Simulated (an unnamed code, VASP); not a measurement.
# The cost of calculations on LiPdCl3

The system is a crystal of composition LiPdCl3. A relaxation of cell and atoms at the r²SCAN+rVV10 level (10 atoms, 4×4×4 k mesh) took 72 s in the unnamed code, on 4 threads of an Arm Neoverse V1.

Starting cell: 10 atoms, space group R-3, edges of 6.576 Å, angles of 58.6°, 19.45 Å³ per atom. Relaxation of cell and atoms, run with the unnamed code. Settings: plane waves to 500 eV with PAW; a 4×4×4 k mesh; no spin polarisation. r²SCAN+rVV10 took 72 s on 4 threads of an Arm Neoverse V1. Result: relaxed volume 19.61 Å³/atom, no gap.

The cell is the same as at the start above. Single point with forces and stress, run with VASP 6.6.1. Settings: plane waves to 750 eV with PAW (Cl, Li_sv, Pd); a 4×4×4 k mesh; no spin polarisation; PBEsol with 1 MPI rank on an AMD EPYC (Zen 5). Result: no gap, pressure 0.0 GPa, largest force 0.007 eV/Å.

The r²SCAN+rVV10 run was launched with `dft run input.yaml --threads 4 --pin off --max-ram 4608MiB --backend cpu --events-out ev --progress --plain --runs-dir out`.

Times are wall-clock times, each measured once on a shared host, where other jobs can slow it. The times of the unnamed code are those of a development build of December 2026. The results hold for the settings shown, and need not be converged.
